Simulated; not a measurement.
# CH6SeSi2: results and run times by method

CH6SeSi2 (SMILES C[SiH]1[SiH2][Se]1) has 10 atoms, and is taken here as neutral and with spin multiplicity 1. A run at the CCSD(T)/def2-TZVPP level (247 basis functions) finished in 2.7 min, on 4 threads of an Arm Neoverse V1. Every run below took under five minutes.

Neighbour distances include: Si–Se 2.30 Å, Si–Si 2.26 Å, Si–C 1.86 Å, Si–H 1.48 Å. Single points, run with an electronic-structure code. Hardware for each run: 4 threads of an Arm Neoverse V1.

| Method | Basis | Energy (hartree) | Correlation energy (hartree) | HOMO–LUMO gap (eV) | Dipole (D) | Wall time | Notes |
| --- | --- | --- | --- | --- | --- | --- | --- |
| PBE-D4 | def2-TZVPP (247 functions) | −3021.62169 | – | 4.68 | 1.94 | 2.9 s | also forces |
| r²SCAN-D4 | def2-TZVPP (247 functions) | −3022.24725 | – | 5.24 | 2.07 | 5.5 s | also forces |
| B3LYP-D4 | def2-TZVPP (247 functions) | −3022.42584 | – | 6.12 | 2.09 | 6.0 s | also forces |
| PBE0-D4 | def2-TZVPP (247 functions) | −3021.76469 | – | 6.58 | – | 4.0 s |  |
| ωB97X-V | def2-TZVPP (247 functions) | −3022.00701 | – | 10.78 | – | 10 s |  |
| B2PLYP | def2-TZVPP (247 functions) | −3021.66685 | – | – | – | 6.5 s | 20 frozen orbitals |
| MP2 | def2-QZVPP (466 functions) | −3020.23464 | −1.02241 | – | – | 26 s | 20 frozen orbitals |
| CCSD(T) | def2-TZVPP (247 functions) | −3019.90983 | −0.76412 | – | – | 2.7 min | 20 frozen orbitals |

With matching settings and hardware, r²SCAN-D4/def2-TZVPP took about 1.9 times as long as PBE-D4/def2-TZVPP, and B3LYP-D4/def2-TZVPP about 2.1 times. No ratio to PBE-D4/def2-TZVPP is drawn for the other higher levels, since the runs differ in settings.

The CCSD(T)/def2-TZVPP run was launched with `dft run in.yaml --threads 4 --pin off --events-out ev --progress --plain --max-ram 10444MiB`.

Times are wall-clock times, each measured once on a host shared with other jobs, which makes it rough. The program was a development build of December 2026, and later builds may differ in speed. Unless noted, its times include a search for a lower state from other starts. The results hold for the settings shown, and need not be converged.
